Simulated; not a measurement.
# Timings for CHBP: r²SCAN, CCSD(T) and more

CHBP (SMILES B=C=[P]) has 4 atoms, and is taken here as neutral and with spin multiplicity 2. A run at the CCSD(T)/def2-TZVPP level (118 basis functions) took 29 s, on 1 thread of an Arm Neoverse V1. Every run below took under a minute.

Neighbour distances: C–P 1.60 Å, B–C 1.40 Å, B–H 1.19 Å. Single points, computed with an electronic-structure code. Settings: unrestricted. Each one ran with 1 thread of an Arm Neoverse V1.

| Method | Basis | Energy (hartree) | Correlation energy (hartree) | Dipole (D) | Wall time | Notes |
| --- | --- | --- | --- | --- | --- | --- |
| PBE0 | def2-TZVPD (126 functions) | −404.60876 | – | 0.77 | 6.0 s | also forces |
| CCSD(T) | def2-TZVPP (118 functions) | −404.20749 | −0.39843 | – | 29 s | 7 frozen orbitals |

No ratio is drawn from the two times, since the runs differ in settings. ⟨S²⟩ of the unrestricted determinant reaches 1.27, against 0.75 for a pure spin state. The T1 diagnostic reaches 0.071, so coupled cluster is less dependable here than usual.

Another geometry was used too. Neighbour distances: C–P 1.62 Å, B–C 1.37 Å, B–H 1.14 Å. Single point, run with an electronic-structure code. Settings: def2-SVP (51 functions); unrestricted; no search from other starts. r²SCAN-D4 took 2.1 s on 1 thread of an Arm Neoverse V1. Result: energy −404.57206 hartree.

The CCSD(T)/def2-TZVPP run was launched with `dft run input.yaml --threads 1 --pin off --max-ram 2610MiB --events-out events.jsonl --progress --plain --runs-dir runs`.

Each time is the wall time of a single run on a shared host, where other jobs can slow it. The program was a development build of December 2026, and later builds may differ in speed. Unless noted, its times include a search for a lower state from other starts. The results hold for the settings shown, and need not be converged.
